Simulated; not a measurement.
# The cost of calculations on B6H9I

B6H9I has 16 atoms, and is taken here as neutral and with spin multiplicity 1. A run at the CCSD(T)/def2-SVP level (155 basis functions) needed 27 s, on 4 threads of an Intel Xeon at 2.6 GHz, building on an earlier run. Every run below took under a minute.

Neighbour distances: B–I 2.17 Å, B–B 1.64 to 1.83 Å, B–H 1.19 to 1.39 Å. Single points, computed with an electronic-structure code. Settings: no search from other starts; core potential; started from an earlier run. Each one ran with 4 threads of an Intel Xeon at 2.6 GHz.

| Method | Basis | Energy (hartree) | Correlation energy (hartree) | HOMO–LUMO gap (eV) | Dipole (D) | Wall time | Notes |
| --- | --- | --- | --- | --- | --- | --- | --- |
| PBE-D4 | def2-TZVP (290 functions) | −452.03962 | – | 3.42 | 3.62 | 3.7 s | also forces |
| revPBE-D4 | def2-TZVP (290 functions) | −452.34603 | – | 3.46 | – | 3.1 s |  |
| r²SCAN-D4 | def2-TZVP (290 functions) | −452.31723 | – | 3.84 | – | 5.5 s |  |
| HSE06-D4 | def2-TZVP (290 functions) | −452.09691 | – | 4.55 | – | 5.5 s |  |
| PBE0-D4 | def2-TZVP (290 functions) | −452.11231 | – | 5.31 | – | 5.5 s |  |
| r²SCAN0-D4 | def2-TZVP (290 functions) | −452.28951 | – | 5.57 | – | 6.5 s |  |
| MP2 | def2-TZVP (290 functions) | −451.20820 | −1.20570 | – | – | 6.5 s | 10 frozen orbitals |
| CCSD(T) | def2-SVP (155 functions) | −450.67092 | −0.83128 | – | – | 27 s | 10 frozen orbitals |

No ratio to PBE-D4/def2-TZVP is drawn for the higher levels, since the runs differ in settings.

The CCSD(T)/def2-SVP run was launched with `dft run in.yaml --threads 4 --pin off --events-out ev --progress --plain --max-ram 4787MiB`.

Times are wall-clock times, each measured once on a host shared with other jobs, which makes it rough. The times of the program are those of a development build of December 2026. Results belong to these settings; their convergence is not shown here.
